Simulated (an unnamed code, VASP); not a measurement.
# The cost of calculations on LiTi3NbP6O24

The system is a periodic cell of composition LiTi3NbP6O24. A run at the r²SCAN level (35 atoms, 3×3×3 k mesh) needed 3.1 min in the unnamed code, on 1 thread of an Arm Neoverse V2.

Cell: 35 atoms, space group R3, edges of 8.873 Å, angles of 58.5°, 13.62 Å³ per atom. Single points with forces, stress, populations, fields on a grid and field gradients, run with the unnamed code. Settings: a 3×3×3 k mesh; no spin polarisation. Each one ran with 1 thread of an Arm Neoverse V2.
- PBE (plane waves to 420 eV with PAW): 91 s; gap 2.59 eV, pressure −0.4 GPa, largest force 0.605 eV/Å
- r²SCAN (plane waves to 500 eV with PAW): 3.1 min; gap 2.94 eV, pressure −5.3 GPa, largest force 0.507 eV/Å

No cost ratio is given, since the runs differ in settings. The forces show that the atoms are well away from equilibrium.

The cell is the same as above. Single point with forces, stress and field gradients, run with VASP 6.6.1. Settings: plane waves to 520 eV with PAW (Li_sv, Nb_sv, O, P, Ti_sv); a 3×3×3 k mesh; no spin polarisation; r²SCAN. Result: gap 2.94 eV, largest force 0.702 eV/Å.

The forces show that the atoms are well away from equilibrium.

The r²SCAN (unnamed code) run was launched with `dft run input.yaml --threads 1 --pin off --max-ram 2560MiB --backend cpu --events-out ev --progress --plain --runs-dir out`.

Times are wall-clock times, each measured once on a shared host, where other jobs can slow it. The unnamed code was a development build of December 2026, and later builds may differ in speed. Gaps are read on the k mesh, which can miss the band edges. The results hold for the settings shown, and need not be converged.
